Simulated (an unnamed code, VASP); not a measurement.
How long does HSE06 take for K7Ta8O24?

The system is a supercell of composition K7Ta8O24. A run at the HSE06 level (39 atoms, 1×1×1 shifted k mesh) took 4.0 min in the unnamed code, on 8 threads of an Arm Neoverse V2.

Cell: 39 atoms, edges of 8.046 Å, angles of 90°, 13.36 Å³ per atom. Single points with forces, run with the unnamed code. Settings: spin-polarised; total moment held. Each one ran with 8 threads of an Arm Neoverse V2.

Method  Basis                         k mesh         Gap (eV)  Largest force (eV/Å)  Net moment (μB)  Wall time
PBE     PAW (an earlier set), 420 eV  2×2×2 shifted  0.05      0.166                 1.00             32 s
r²SCAN  PAW (an earlier set), 500 eV  1×1×1 shifted  0.09      0.079                 1.00             22 s
HSE06   PAW (an earlier set), 420 eV  1×1×1 shifted  0.41      0.144                 1.00             4.0 min

No ratio to PBE is drawn for r²SCAN or HSE06, since the runs differ in settings. At one k point in this cell, the results of HSE06 may be off.

Cell: 39 atoms, edges of 8.046 Å, angles of 90°, 13.36 Å³ per atom. Its atoms' positions may differ from those above. Single points with forces, stress, populations and fields on a grid, computed with VASP 6.6.1. Settings: a 1×1×1 k mesh; spin-polarised; total moment held.

Method   Basis                         Pressure (GPa)  Largest force (eV/Å)  Net moment (μB)  Hardware                                              Notes
PBE      PAW (K_sv, O, Ta_pv), 520 eV  6.6             0.186                 1.00             1 MPI rank, Intel Xeon
r²SCANh  PAW (K_sv, O, Ta_pv), 580 eV  0.4             0.582                 1.00             1 × NVIDIA H100 + 4 MPI ranks, AMD EPYC 7R13 (Zen 3)  PRECFOCK = Fast

The HSE06 run was launched with:
    dft run input.yaml --threads 8 --pin off --max-ram 18841MiB --backend cpu --events-out ev --progress --plain --runs-dir out

Each time is the wall time of a single run on a host shared with other jobs, which makes it rough. The unnamed code was a development build of December 2026, and later builds may differ in speed. With spin, its times can include a search for a lower state. Gaps lie between the cell's highest filled and lowest empty level on the k mesh. The 1×1×1 mesh is coarse, and a denser one would cost more. Some runs may not have reached the lowest state. The results hold for the settings shown, and need not be converged.
